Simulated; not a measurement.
# Sb2TeO4: results and run times by method

The system is a crystal of composition Sb2TeO4. A run at the r²SCAN level (7 atoms, 8×8×8 k mesh) finished in 1.8 min, on 1 thread of an Arm Neoverse V2. Every run below took under five minutes.

Cell: 7 atoms, space group C2/m, edges of 6.180, 6.180 and 4.619 Å, angles of 105.7°, 105.7° and 52.5°, 19.07 Å³ per atom. Single points, computed with an electronic-structure code. Settings: an 8×8×8 k mesh; no spin polarisation. Each run used 1 thread of an Arm Neoverse V2.
- PBE (plane waves to 420 eV with PAW; started from an earlier run; also analysis of states): 47 s; gap 0.10 eV
- r²SCAN (plane waves to 500 eV with PAW; also forces and stress): 1.8 min; gap 0.36 eV, pressure −3.8 GPa, largest force 0.610 eV/Å

No ratio is drawn from the two times, since the runs differ in settings. The forces show that the atoms are well away from equilibrium.

The r²SCAN run was launched with `dft run input.yaml --threads 1 --pin off --max-ram 2560MiB --backend cpu --events-out ev --progress --plain --runs-dir out`.

Each time is the wall time of a single run on a shared host, where other jobs can slow it. The times of the program are those of a development build of December 2026. Gaps are read on the k mesh, which can miss the band edges. Results belong to these settings; their convergence is not shown here.
